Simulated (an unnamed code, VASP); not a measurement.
# What r²SCAN cost for MgV

The system is a crystal of composition MgV. A relaxation of cell and atoms at the r²SCAN level (2 atoms, 14×14×10 k mesh) finished in 1.8 min in the unnamed code, on 1 thread of an Intel Xeon 6975P-C (Granite Rapids).

Starting cell: 2 atoms, space group P4/mmm, edges of 2.898, 2.898 and 4.193 Å, angles of 90°, 17.60 Å³ per atom. Relaxation of cell and atoms, run with the unnamed code. Further output: populations. Settings: plane waves to 500 eV with PAW; a 14×14×10 k mesh; spin-polarised. r²SCAN took 1.8 min on 1 thread of an Intel Xeon 6975P-C (Granite Rapids). Result: relaxed volume 17.50 Å³/atom, no gap, net moment 1.94 μB.

Another cell: 2 atoms, space group P4/mmm, edges of 2.638, 2.638 and 4.588 Å, angles of 90°, 15.96 Å³ per atom. Single point with forces, stress, populations and fields on a grid, run with VASP 6.6.1. Settings: plane waves to 600 eV with PAW (Mg, V_sv); a 14×14×10 k mesh; spin-polarised; PBEsol. Result: no gap, pressure 0.2 GPa.

A busy host probably lengthened the run of PBEsol.

The r²SCAN run was launched with `dft run input.yaml --threads 1 --pin off --max-ram 2560MiB --backend cpu --events-out ev --progress --plain --runs-dir out`.

Times are wall-clock times, each measured once on a host shared with other jobs, which makes it rough. The unnamed code was a development build of December 2026, and later builds may differ in speed. With spin, its times can include a search for a lower state. Some runs may not have reached the lowest state. Results belong to these settings; their convergence is not shown here.
